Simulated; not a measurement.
# What HF and B3LYP cost for ZrH2SCl3F

ZrH2SCl3F has 8 atoms, and is taken here as neutral and with spin multiplicity 1. A geometry optimisation at the B3LYP/def2-SVP level (127 basis functions) took 23 s, on 4 threads of an Intel Xeon 6975P-C (Granite Rapids). Every run below took under five minutes.

Neighbour distances at the start: Zr–Cl 2.33 to 2.34 Å, Zr–S 2.53 Å, S–H 1.35 Å, F–H 0.93 Å. No bond of normal length joins ZrHSCl3 and HF, which come within 2.60 Å. Geometry optimisation, run with an electronic-structure code. Settings: def2-SVP (127 functions); core potential. B3LYP took 23 s on 4 threads of an Intel Xeon 6975P-C (Granite Rapids). Result: energy −1926.63140 hartree, dipole 2.15 D.

Neighbour distances at the start: Zr–Cl 2.35 Å, Zr–S 2.53 Å, S–H 1.34 Å, F–H 0.91 Å. No bond of normal length joins ZrHSCl3 and HF, which come within 2.60 Å. Geometry optimisation, run with an electronic-structure code. Settings: def2-SVP (127 functions); core potential. HF took 80 s on 2 threads of an Arm Neoverse V2. Result: energy −1922.83399 hartree, dipole 2.73 D.

The B3LYP run was launched with `dft run input.yaml --threads 4 --pin off --max-ram 5120MiB --backend cpu --events-out ev --progress --plain --runs-dir out`.

Each time is the wall time of a single run on a shared host, where other jobs can slow it. The times of the program are those of a development build of December 2026. Unless noted, its times include a search for a lower state from other starts. The results hold for the settings shown, and need not be converged.
